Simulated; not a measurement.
# The cost of calculations on Ga8As8H22

Ga8As8H22 has 38 atoms, and is taken here as neutral and with spin multiplicity 3, which need not be its ground state. A run at the PBE0-D4/def2-SVP level (622 basis functions) needed 30 s, on one NVIDIA H100 GPU and 4 threads of an AMD EPYC 7R13 (Zen 3).

Neighbour distances: Ga–As 2.46 to 2.55 Å, As–H 1.52 to 1.53 Å, Ga–H 1.58 Å. Single points, computed with an electronic-structure code. Settings: unrestricted; density fitting. Hardware for each run: one NVIDIA H100 GPU and 4 threads of an AMD EPYC 7R13 (Zen 3).

| Method | Basis | Energy (hartree) | Dipole (D) | Wall time | Notes |
| --- | --- | --- | --- | --- | --- |
| PBE-D4 | def2-SVP (622 functions) | −33290.16896 | – | 12 s | no search from other starts; started from an earlier run |
| SVWN5 | 6-31G (476 functions) | −33243.17907 | 0.87 | 29 s | also forces |
| PBE0-D4 | def2-SVP (622 functions) | −33291.02776 | – | 30 s | no search from other starts |

No ratio to PBE-D4/def2-SVP is drawn for PBE0-D4/def2-SVP, since the runs differ in settings.

The PBE0-D4/def2-SVP run was launched with `dft run in.yaml --threads 4 --pin off --events-out ev --progress --plain --max-ram 46080MiB --backend cuda --devices 0, --max-vram 37GiB`.

Times are wall-clock times, each measured once on a host shared with other jobs, which makes it rough. Other jobs may have used the GPU too. The times of the program are those of a development build of December 2026. Unless noted, its times include a search for a lower state from other starts. Results belong to these settings; their convergence is not shown here.
